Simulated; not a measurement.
# MgSiH4 at 2 levels of theory: results, times and hardware

MgSiH4 has 6 atoms, and is taken here with a charge of +1 and with spin multiplicity 2. A run at the B3LYP-D4/def2-TZVP level (93 basis functions) needed 3.5 s, on 1 thread of an Arm Neoverse V2. Every run below took under ten seconds.

Neighbour distances: Mg–Si 2.58 Å, Si–H 1.49 Å, Mg–H 1.70 Å. Single point with forces, computed with an electronic-structure code. Settings: def2-TZVP (93 functions); unrestricted. B3LYP-D4 took 3.5 s on 1 thread of an Arm Neoverse V2. Result: energy −491.67954 hartree.

Another geometry was used too. Neighbour distances: Mg–Si 2.62 Å, Si–H 1.49 Å, Mg–H 1.71 Å. Single point with forces, computed with an electronic-structure code. Settings: def2-TZVP (93 functions); unrestricted. HF took 3.0 s on 1 thread of an Arm Neoverse V2. Result: energy −490.55171 hartree.

The B3LYP-D4 run was launched with `dft run input.yaml --threads 1 --pin off --max-ram 2560MiB --backend cpu --events-out ev --progress --plain --runs-dir out`.

Each time is the wall time of a single run on a shared host, where other jobs can slow it. The times of the program are those of a development build of December 2026. Unless noted, its times include a search for a lower state from other starts. Results belong to these settings; their convergence is not shown here.
